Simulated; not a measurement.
# TiH4O4 at 3 levels of theory: results, times and hardware

TiH4O4 has 9 atoms, and is taken here as neutral and with spin multiplicity 3, which need not be its ground state. A run at the PBE0-D4/def2-TZVP level (193 basis functions) took 28 s, on 2 threads of an Arm Neoverse V1. Every run below took under a minute.

Neighbour distances: Ti–O 1.76 to 2.19 Å, O–O 1.47 Å, Ti–H 1.72 Å, O–H 0.97 to 0.99 Å. Single points, computed with an electronic-structure code. Settings: def2-TZVP (193 functions); unrestricted; no search from other starts. Each one ran with 2 threads of an Arm Neoverse V1.
- PBE-D4 (started from an earlier run): 14 s; energy −1152.30387 hartree
- r²SCAN-D4 (started from an earlier run): 35 s; energy −1152.64971 hartree
- PBE0-D4: 28 s; energy −1152.29238 hartree

No ratio to PBE-D4 is drawn for r²SCAN-D4 or PBE0-D4, because of different settings or a start from an earlier run.

The PBE0-D4 run was launched with `dft run in.yaml --threads 2 --pin off --events-out ev --progress --plain --max-ram 4352MiB`.

Times are wall-clock times, each measured once on a host shared with other jobs, which makes it rough. The program was a development build of December 2026, and later builds may differ in speed. The results hold for the settings shown, and need not be converged.
